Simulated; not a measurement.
# SnSbH2F3 at 3 levels of theory: results, times and hardware

SnSbH2F3 (SMILES [F][Sb]([F])[SnH-][FH+]) has 7 atoms, and is taken here as neutral and with spin multiplicity 1. A run at the CCSD(T)/def2-SVP level (104 basis functions) needed 20 s, on 2 threads of an Intel Xeon Platinum 8488C (Sapphire Rapids). Every run below took under a minute.

Neighbour distances include: Sn–Sb 3.04 Å, Sb–F 1.97 to 2.09 Å, Sn–F 2.34 Å, Sn–H 1.83 Å. Single points, computed with an electronic-structure code. Settings: core potential. Each run used 2 threads of an Intel Xeon Platinum 8488C (Sapphire Rapids).

| Method | Basis | Energy (hartree) | Correlation energy (hartree) | Wall time | Notes |
| --- | --- | --- | --- | --- | --- |
| MP2 | def2-TZVPP (221 functions) | −753.71485 | −1.43291 | 7.8 s | 11 frozen orbitals |
| CCSD(T) | def2-SVP (104 functions) | −752.71245 | −0.83363 | 20 s | 11 frozen orbitals |

No ratio is drawn from the two times, since the runs differ in settings.

Another geometry was used too. Neighbour distances include: Sn–Sb 2.93 Å, Sb–F 2.02 to 2.14 Å, Sn–F 2.42 Å, Sn–H 1.80 Å. Single point, run with an electronic-structure code. Settings: def2-SVP (104 functions); no search from other starts; core potential. r²SCAN-D4 took 1.4 s on 2 threads of an Intel Xeon Platinum 8488C (Sapphire Rapids). Result: energy −755.14460 hartree, HOMO–LUMO gap 2.11 eV.

The CCSD(T)/def2-SVP run was launched with `dft run input.yaml --threads 2 --pin off --max-ram 4350MiB --events-out events.jsonl --progress --plain --runs-dir runs`.

Each time is the wall time of a single run on a host shared with other jobs, which makes it rough. The times of the program are those of a development build of December 2026. Unless noted, its times include a search for a lower state from other starts. Results belong to these settings; their convergence is not shown here.
